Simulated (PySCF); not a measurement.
# How long does PBE0 take for C9H9F?

C9H9F (SMILES FCc1ccc2c(c1)CC2) has 19 atoms, and is taken here as neutral and with spin multiplicity 1. An NMR calculation at the PBE0/pcSseg-1 level (215 basis functions) needed 34 s in PySCF, on 1 thread of an AMD EPYC 7B13 (Zen 3). Every run below took under a minute.

Neighbour distances: C–F 1.37 Å, C–C 1.37 to 1.56 Å, C–H 1.08 to 1.10 Å. NMR calculation with field gradients, computed with PySCF 2.14.0 (with in-house routines). Settings: pcSseg-1 (215 functions); density fitting. PBE0 took 34 s on 1 thread of an AMD EPYC 7B13 (Zen 3). Result: mean C shielding 79.3 ppm, mean H shielding 26.48 ppm, HOMO–LUMO gap 6.52 eV.

Another geometry was used too. Neighbour distances: C–F 1.37 Å, C–C 1.38 to 1.56 Å, C–H 1.08 to 1.10 Å. Single point, computed with PySCF 2.14.0 (with in-house routines). Settings: pcseg-1 (185 functions); density fitting; continuum solvent, dichloromethane. BP86 took 11 s on 1 thread of an AMD EPYC 7B13 (Zen 3). Result: energy −448.08866 hartree, HOMO–LUMO gap 4.62 eV, dipole 1.83 D.

Times are wall-clock times, each measured once on a host shared with other jobs, which makes it rough. The results hold for the settings shown, and need not be converged.
